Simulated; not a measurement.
The cost of calculations on GaSi2NH8O2

GaSi2NH8O2 has 14 atoms, and is taken here as neutral and with spin multiplicity 1. A run at the CCSD(T)/def2-SVP level (150 basis functions) took 66 s, on 2 threads of an Arm Neoverse V1.

Neighbour distances include: Ga–Si 2.70 Å, Ga–O 1.80 to 1.88 Å, Ga–N 2.16 Å, Si–O 1.63 to 1.65 Å. Single points, computed with an electronic-structure code. Each run used 2 threads of an Arm Neoverse V1.

Method   Basis                       Energy (hartree)  Correlation energy (hartree)  Wall time  Notes
MP2      def2-TZVPP (337 functions)  −2711.43389       −1.17061                      19 s       22 frozen orbitals
CCSD(T)  def2-SVP (150 functions)    −2710.56629       −1.02762                      66 s       22 frozen orbitals

No ratio is drawn from the two times, since the runs differ in settings.

Another geometry was used too. Neighbour distances include: Ga–Si 2.67 Å, Ga–O 1.74 to 1.91 Å, Ga–N 2.14 Å, Si–O 1.58 to 1.62 Å. Single point, computed with an electronic-structure code. Settings: def2-SVP (150 functions); no search from other starts. r²SCAN-D4 took 5.1 s on 2 threads of an Arm Neoverse V1. Result: energy −2713.26113 hartree, HOMO–LUMO gap 6.54 eV.

The CCSD(T)/def2-SVP run was launched with:
    dft run input.yaml --threads 2 --pin off --max-ram 6090MiB --events-out events.jsonl --progress --plain --runs-dir runs

Times are wall-clock times, each measured once on a host shared with other jobs, which makes it rough. The program was a development build of December 2026, and later builds may differ in speed. Unless noted, its times include a search for a lower state from other starts. The results hold for the settings shown, and need not be converged.
